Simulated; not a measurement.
# Timings for AuSiH2OF: r²SCAN and PBE0

AuSiH2OF (SMILES O[SiH](F)[Au]) has 6 atoms, and is taken here as neutral and with spin multiplicity 3, which need not be its ground state. A run at the PBE0/def2-TZVPD level (184 basis functions) needed 5.4 s, on 2 threads of an Intel Xeon 6975P-C (Granite Rapids). Every run below took under ten seconds.

Neighbour distances include: Au–Si 2.29 Å, Si–F 1.62 Å, Si–O 1.65 Å, Si–H 1.48 Å. Single point, run with an electronic-structure code. Settings: def2-TZVPD (184 functions); unrestricted; core potential. PBE0 took 5.4 s on 2 threads of an Intel Xeon 6975P-C (Granite Rapids). Result: energy −601.30862 hartree.

Another geometry was used too. Neighbour distances include: Au–Si 2.31 Å, Si–F 1.63 Å, Si–O 1.63 Å, Si–H 1.45 Å. Single point, run with an electronic-structure code. Settings: def2-SVP (88 functions); unrestricted; no search from other starts; core potential. r²SCAN-D4 took 1.5 s on 2 threads of an Intel Xeon 6975P-C (Granite Rapids). Result: energy −601.22013 hartree.

The PBE0/def2-TZVPD run was launched with `dft run input.yaml --threads 2 --pin off --max-ram 4350MiB --events-out events.jsonl --progress --plain --runs-dir runs`.

Times are wall-clock times, each measured once on a shared host, where other jobs can slow it. The times of the program are those of a development build of December 2026. Unless noted, its times include a search for a lower state from other starts. Results belong to these settings; their convergence is not shown here.
